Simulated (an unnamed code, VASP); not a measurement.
# MgCo3C: results and run times by method

The system is a crystal of composition MgCo3C. A run at the r²SCAN level (5 atoms, 9×9×9 k mesh) needed 96 s in VASP, with 1 MPI rank on an Intel Xeon Platinum 8488C (Sapphire Rapids).

Starting cell: 5 atoms, space group Pm-3m, edges of 3.762 Å, angles of 90°, 10.65 Å³ per atom. Relaxation of cell and atoms, computed with the unnamed code. Further output: populations and fields on a grid. Settings: plane waves to 420 eV with PAW; a 10×10×10 k mesh; spin-polarised; PBE. Result: relaxed volume 10.73 Å³/atom, no gap, net moment 1.06 μB.

Another cell: 5 atoms, space group Pm-3m, edges of 3.818 Å, angles of 90°, 11.13 Å³ per atom. Single point, computed with VASP 6.6.1. Settings: plane waves to 660 eV with PAW (C, Co, Mg); a 9×9×9 k mesh; no spin polarisation. r²SCAN took 96 s with 1 MPI rank on an Intel Xeon Platinum 8488C (Sapphire Rapids). Result: no gap, pressure −12.4 GPa.

The time of r²SCAN includes a first step with PBE, which took 29 s.

Each step of the r²SCAN run was launched with `mpirun -np 1 vasp_std > vasp.out`.

Times are wall-clock times, each measured once on a shared host, where other jobs can slow it. Results belong to these settings; their convergence is not shown here.
